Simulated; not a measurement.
# The cost of calculations on Sn5

Sn5 has 5 atoms, and is taken here as neutral and with spin multiplicity 1. A run at the CCSD(T)/def2-SVP level (130 basis functions) needed 38 s, on 4 threads of an Arm Neoverse V2, building on an earlier run. Every run below took under a minute.

Neighbour distances: Sn–Sn 2.85 Å. Single points, computed with an electronic-structure code. Settings: no search from other starts. Hardware for each run: 4 threads of an Arm Neoverse V2.

| Method | Basis | Energy (hartree) | Correlation energy (hartree) | HOMO–LUMO gap (eV) | Wall time | Notes |
| --- | --- | --- | --- | --- | --- | --- |
| PBE-D4 | def2-TZVP (250 functions) | −1071.72065 | – | 1.59 | 3.6 s | core potential; started from an earlier run |
| r²SCAN-D4 | def2-TZVP (250 functions) | −1072.09866 | – | 1.74 | 8.5 s | core potential; started from an earlier run |
| HF | STO-3G (135 functions) | −29816.51014 | – | 6.36 | 4.5 s |  |
| PBE0-D4 | def2-TZVP (250 functions) | −1071.73771 | – | 2.74 | 10 s | core potential; started from an earlier run |
| B2PLYP | def2-TZVP (250 functions) | −1070.66318 | – | – | 14 s | 20 frozen orbitals; core potential; started from an earlier run |
| MP2 | def2-TZVP (250 functions) | −1068.50185 | −1.62693 | – | 9.5 s | 20 frozen orbitals; core potential; started from an earlier run |
| RPA@PBE | def2-TZVP (250 functions) | −1068.90357 | −2.10157 | – | 14 s | 20 frozen orbitals; core potential; started from an earlier run |
| CCSD(T) | def2-SVP (130 functions) | −1067.42364 | −0.57600 | – | 38 s | 20 frozen orbitals; core potential; started from an earlier run |

No ratio to PBE-D4/def2-TZVP is drawn for the higher levels, because of different settings or a start from an earlier run.

The CCSD(T)/def2-SVP run was launched with `dft run in.yaml --threads 4 --pin off --events-out ev --progress --plain --max-ram 4787MiB`.

Times are wall-clock times, each measured once on a shared host, where other jobs can slow it. The program was a development build of December 2026, and later builds may differ in speed. Results belong to these settings; their convergence is not shown here.
